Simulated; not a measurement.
# YI3 at 3 levels of theory: results, times and hardware

The system is a crystal of composition YI3. A run at the r²SCAN level (8 atoms, 6×6×4 k mesh) finished in 3.5 min, on 1 thread of an Intel Xeon Platinum 8488C (Sapphire Rapids), building on an earlier run. Every run below took under five minutes.

Cell: 8 atoms, space group P-31m, edges of 7.703, 7.703 and 7.920 Å, angles of 90°, 90° and 120°, 50.87 Å³ per atom. Single points, run with an electronic-structure code. Settings: no spin polarisation. Each run used 1 thread of an Intel Xeon Platinum 8488C (Sapphire Rapids).
- PBE (plane waves to 420 eV with PAW; 3×3×2 mesh; also forces and stress): 8.1 s; gap 3.13 eV, pressure 0.0 GPa, largest force 0.002 eV/Å
- PBEsol (plane waves to 420 eV with PAW; 6×6×4 mesh; also forces, stress, bands on a path, DOS, Bader charges, populations and fields on a grid): 3.7 min; gap 3.05 eV, pressure −1.1 GPa, largest force 0.222 eV/Å
- r²SCAN (plane waves to 500 eV with PAW; 6×6×4 mesh; started from an earlier run; also bands on a path): 3.5 min; gap 3.52 eV

No ratio to PBE is drawn for r²SCAN, since the runs differ in settings.

The r²SCAN run was launched with `dft run input.yaml --threads 1 --pin off --max-ram 2560MiB --backend cpu --events-out ev --progress --plain --runs-dir out`.

Each time is the wall time of a single run on a host shared with other jobs, which makes it rough. The times of the program are those of a development build of December 2026. Gaps are read on the k mesh, which can miss the band edges. The results hold for the settings shown, and need not be converged.
